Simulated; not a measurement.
# What r²SCAN and CCSD(T) cost for BSi2H5O

BSi2H5O (SMILES B1O[SiH2][SiH2]1) has 9 atoms, and is taken here as neutral and with spin multiplicity 1. A run at the CCSD(T)/def2-SVP level (89 basis functions) finished in 3.3 s, on 2 threads of an Arm Neoverse V1. Every run below took under ten seconds.

Neighbour distances include: Si–Si 2.34 Å, Si–O 1.74 Å, B–Si 2.07 Å, B–O 1.36 Å. Single points, computed with an electronic-structure code. Each run used 2 threads of an Arm Neoverse V1.
- PBE0 (def2-TZVPD, 208 functions; also forces): 7.2 s; energy −681.79787 hartree, HOMO–LUMO gap 5.83 eV, dipole 1.16 D
- MP2 (def2-TZVPP, 216 functions; 12 frozen orbitals): 3.9 s; energy −680.99703 hartree, correlation energy −0.57115 hartree
- CCSD(T) (def2-SVP, 89 functions; 12 frozen orbitals): 3.3 s; energy −680.61797 hartree, correlation energy −0.52160 hartree

No ratio to PBE0/def2-TZVPD is drawn for MP2/def2-TZVPP or CCSD(T)/def2-SVP, since the runs differ in settings.

Another geometry was used too. Neighbour distances include: Si–Si 2.35 Å, Si–O 1.72 Å, B–Si 1.99 Å, B–O 1.34 Å. Single point, run with an electronic-structure code. Settings: def2-SVP (89 functions); no search from other starts. r²SCAN-D4 took 1.7 s on 2 threads of an Arm Neoverse V1. Result: energy −681.72146 hartree.

The CCSD(T)/def2-SVP run was launched with `dft run input.yaml --threads 2 --pin off --max-ram 4350MiB --events-out events.jsonl --progress --plain --runs-dir runs`.

Each time is the wall time of a single run on a host shared with other jobs, which makes it rough. The program was a development build of December 2026, and later builds may differ in speed. Unless noted, its times include a search for a lower state from other starts. Results belong to these settings; their convergence is not shown here.
